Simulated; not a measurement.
C2H7B2: results and run times by method

C2H7B2 (SMILES C[B+]BC) has 11 atoms, and is taken here with a charge of +1 and with spin multiplicity 1. A run at the r²SCAN-D4/def2-SVP level (91 basis functions) needed 1.4 s, on 2 threads of an Arm Neoverse V1. Every run below took under ten seconds.

Neighbour distances: B–C 1.47 to 1.55 Å, B–B 1.60 Å, C–H 1.08 to 1.10 Å, B–H 1.18 Å. Single points, computed with an electronic-structure code. Each run used 2 threads of an Arm Neoverse V1.

Method     Basis                    Energy (hartree)  Wall time  Notes
r²SCAN-D4  def2-SVP (91 functions)  −129.59178        1.4 s      no search from other starts
HF         STO-3G (27 functions)    −127.36965        0.10 s

No cost ratio is given, since the runs differ in settings.

The r²SCAN-D4/def2-SVP run was launched with:
    dft run input.yaml --threads 2 --pin off --max-ram 4350MiB --events-out events.jsonl --progress --plain --runs-dir runs

Each time is the wall time of a single run on a shared host, where other jobs can slow it. The program was a development build of December 2026, and later builds may differ in speed. Unless noted, its times include a search for a lower state from other starts. Results belong to these settings; their convergence is not shown here.
